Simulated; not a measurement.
# What PBE and PBE0 cost for C9H23NO3Ti

C9H23NO3Ti has 37 atoms, and is taken here as neutral and with spin multiplicity 3, which need not be its ground state. A run at the PBE0-D4/def2-TZVP level (586 basis functions) took 18 s, on one NVIDIA H100 GPU and 2 threads of an AMD EPYC 7R13 (Zen 3). Every run below took under a minute.

Neighbour distances include: Ti–O 1.80 Å, Ti–N 1.89 Å, C–O 1.41 Å, C–C 1.52 Å. Single points, computed with an electronic-structure code. Settings: def2-TZVP (586 functions); unrestricted; no search from other starts; density fitting. Hardware for each run: one NVIDIA H100 GPU and 2 threads of an AMD EPYC 7R13 (Zen 3).
- PBE-D4 (started from an earlier run): 14 s; energy −1486.01859 hartree
- r²SCAN-D4 (started from an earlier run): 15 s; energy −1486.63060 hartree
- PBE0-D4: 18 s; energy −1486.07777 hartree

No ratio to PBE-D4 is drawn for r²SCAN-D4 or PBE0-D4, because of different settings or a start from an earlier run.

The PBE0-D4 run was launched with `dft run in.yaml --threads 2 --pin off --events-out ev --progress --plain --max-ram 22528MiB --backend cuda --devices 0, --max-vram 18GiB`.

Each time is the wall time of a single run on a shared host, where other jobs can slow it. Other jobs may have used the GPU too. The times of the program are those of a development build of December 2026. Results belong to these settings; their convergence is not shown here.
